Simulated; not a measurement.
# C3H6BF3N2: results and run times by method

C3H6BF3N2 (SMILES CNB(N)C(F)=C(F)F) has 15 atoms, and is taken here as neutral and with spin multiplicity 1. A run at the CCSD(T)/def2-SVP level (156 basis functions) needed 68 s, on 4 threads of an Arm Neoverse V1. Every run below took under five minutes.

Neighbour distances include: C–F 1.32 to 1.36 Å, C–N 1.44 Å, C–C 1.34 Å, B–N 1.42 Å. Single points, computed with an electronic-structure code. Hardware for each run: 4 threads of an Arm Neoverse V1.

| Method | Basis | Energy (hartree) | Correlation energy (hartree) | Wall time | Notes |
| --- | --- | --- | --- | --- | --- |
| MP2 | def2-TZVPP (363 functions) | −551.01606 | −1.73855 | 14 s | 9 frozen orbitals |
| CCSD(T) | def2-SVP (156 functions) | −550.07012 | −1.45330 | 68 s | 9 frozen orbitals |

No ratio is drawn from the two times, since the runs differ in settings.

Another geometry was used too. Neighbour distances include: C–F 1.33 to 1.36 Å, C–N 1.44 Å, C–C 1.33 Å, B–N 1.40 Å. Single point, computed with an electronic-structure code. Settings: def2-SVP (156 functions); no search from other starts. r²SCAN-D4 took 2.1 s on 4 threads of an Arm Neoverse V1. Result: energy −551.17752 hartree.

The CCSD(T)/def2-SVP run was launched with `dft run input.yaml --threads 4 --pin off --max-ram 7830MiB --events-out events.jsonl --progress --plain --runs-dir runs`.

Times are wall-clock times, each measured once on a host shared with other jobs, which makes it rough. The program was a development build of December 2026, and later builds may differ in speed. Unless noted, its times include a search for a lower state from other starts. The results hold for the settings shown, and need not be converged.
